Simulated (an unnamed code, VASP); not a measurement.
# How long does r²SCAN take for Zr2Bi?

The system is a crystal of composition Zr2Bi. A relaxation of cell and atoms at the r²SCAN level (6 atoms, 4×4×6 k mesh) finished in 2.3 min in the unnamed code, on 1 thread of an Intel Xeon at 2.7 GHz.

Starting cell: 6 atoms, space group P4_2/mnm, edges of 5.977, 5.977 and 3.648 Å, angles of 90°, 21.72 Å³ per atom. Relaxation of cell and atoms, computed with the unnamed code. Settings: plane waves to 500 eV with PAW; a 4×4×6 k mesh; no spin polarisation. r²SCAN took 2.3 min on 1 thread of an Intel Xeon at 2.7 GHz. Result: relaxed volume 30.49 Å³/atom, no gap.

Starting cell: 6 atoms, space group P4_2/mnm, edges of 6.582, 6.582 and 4.132 Å, angles of 90°, 29.84 Å³ per atom. Relaxation of cell and atoms, run with VASP 6.6.1. Settings: plane waves to 600 eV with PAW (Bi_d, Zr_sv); a 6×6×10 k mesh; no spin polarisation; PBEsol with 1 MPI rank on an Intel Xeon. Result: relaxed volume 29.88 Å³/atom, no gap.

The r²SCAN run was launched with `dft run input.yaml --threads 1 --pin off --max-ram 2560MiB --backend cpu --events-out ev --progress --plain --runs-dir out`.

Each time is the wall time of a single run on a shared host, where other jobs can slow it. The times of the unnamed code are those of a development build of December 2026. Results belong to these settings; their convergence is not shown here.
